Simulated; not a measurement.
Timings for AlBHF: PBE, CCSDT(Q) and more

AlBHF has 4 atoms, and is taken here with a charge of +1 and with spin multiplicity 2. A run at the CCSDT(Q)/cc-pVDZ level (51 basis functions) took 56 s, on 1 thread of an Arm Neoverse V1. Every run below took under a minute.

Neighbour distances: Al–B 2.11 Å, B–F 1.33 Å, B–H 1.20 Å. Single points, run with an electronic-structure code. Settings: cc-pVDZ (51 functions). Each one ran with 1 thread of an Arm Neoverse V1.

Method               Energy (hartree)  Correlation energy (hartree)  Wall time  Notes
PBE                  −367.14828        –                             3.1 s      unrestricted
r²SCAN               −367.33081        –                             7.0 s      unrestricted
HF                   −366.36432        –                             0.87 s     unrestricted
B3LYP                −367.44676        –                             4.0 s      unrestricted
PBE0                 −367.17536        –                             3.9 s      unrestricted
ωB97M-V              −367.37213        –                             8.5 s      unrestricted
B2PLYP               −367.20509        –                             6.0 s      7 frozen orbitals; unrestricted
RPA@PBE              −366.82431        −0.48965                      3.6 s      7 frozen orbitals; unrestricted
FIC-NEVPT4(SD)(9,9)  −366.67426        –                             31 s       frozen core; restricted open-shell
CCSD(T)              −366.68219        −0.31787                      5.0 s      7 frozen orbitals; unrestricted
CCSDT(Q)             −366.68369        −0.31937                      56 s       7 frozen orbitals; unrestricted

No ratio to PBE is drawn for the higher levels, because of different settings or searches for a lower state. CCSDT(Q) lies 1.50 millihartree below CCSD(T).

The CCSDT(Q) run was launched with:
    dft run in.yaml --threads 1 --pin off --events-out ev --progress --plain --max-ram 2393MiB

Times are wall-clock times, each measured once on a shared host, where other jobs can slow it. The times of the program are those of a development build of December 2026. Unless noted, its times include a search for a lower state from other starts. The results hold for the settings shown, and need not be converged.
